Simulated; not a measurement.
# What PBE and r²SCAN cost for Ca2SnS3

The system is a crystal of composition Ca2SnS3. A run at the r²SCAN level (6 atoms, 8×8×8 k mesh) took 19 s, on 2 threads of an Arm Neoverse V1. Every run below took under a minute.

Cell: 6 atoms, space group I4/mmm, edges of 9.107 Å, angles of 154.2°, 154.2° and 36.7°, 23.75 Å³ per atom. Single points with forces and stress, computed with an electronic-structure code. Settings: an 8×8×8 k mesh; no spin polarisation. Hardware for each run: 2 threads of an Arm Neoverse V1.

| Method | Basis | Gap (eV) | Pressure (GPa) | Largest force (eV/Å) | Wall time | Notes |
| --- | --- | --- | --- | --- | --- | --- |
| PBE | PAW, 420 eV | 0.46 | 0.7 | 0.028 | 9.8 s | also bands on a path |
| r²SCAN | PAW, 500 eV | 0.58 | 0.0 | 0.004 | 19 s |  |

No cost ratio is given, since the runs differ in settings.

The r²SCAN run was launched with `dft run input.yaml --threads 2 --pin off --max-ram 3686MiB --backend cpu --events-out ev --progress --plain --runs-dir out`.

Each time is the wall time of a single run on a shared host, where other jobs can slow it. The program was a development build of December 2026, and later builds may differ in speed. Gaps are read on the k mesh, which can miss the band edges. The results hold for the settings shown, and need not be converged.
